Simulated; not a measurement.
# PbF3 at 2 levels of theory: results, times and hardware

The system is a crystal of composition PbF3. A relaxation of cell and atoms at the r²SCAN level (8 atoms, 6×6×2 k mesh) needed 1.8 min, on 1 thread of an Arm Neoverse V1. Every run below took under five minutes.

Starting cell: 8 atoms, space group P6_3/mmc, edges of 4.484, 4.484 and 7.834 Å, angles of 90°, 90° and 120°, 17.05 Å³ per atom. Relaxations of cell and atoms, run with an electronic-structure code. Settings: a 6×6×2 k mesh; no spin polarisation. Hardware for each run: 1 thread of an Arm Neoverse V1.
- PBE (plane waves to 420 eV with PAW): 37 s; relaxed volume 13.46 Å³/atom, no gap
- r²SCAN (plane waves to 500 eV with PAW): 1.8 min; relaxed volume 12.71 Å³/atom, no gap

No ratio is drawn from the two times, since the runs differ in settings.

The r²SCAN run was launched with `dft run input.yaml --threads 1 --pin off --max-ram 3072MiB --backend cpu --events-out ev --progress --plain --runs-dir out`.

Each time is the wall time of a single run on a host shared with other jobs, which makes it rough. The program was a development build of December 2026, and later builds may differ in speed. The results hold for the settings shown, and need not be converged.
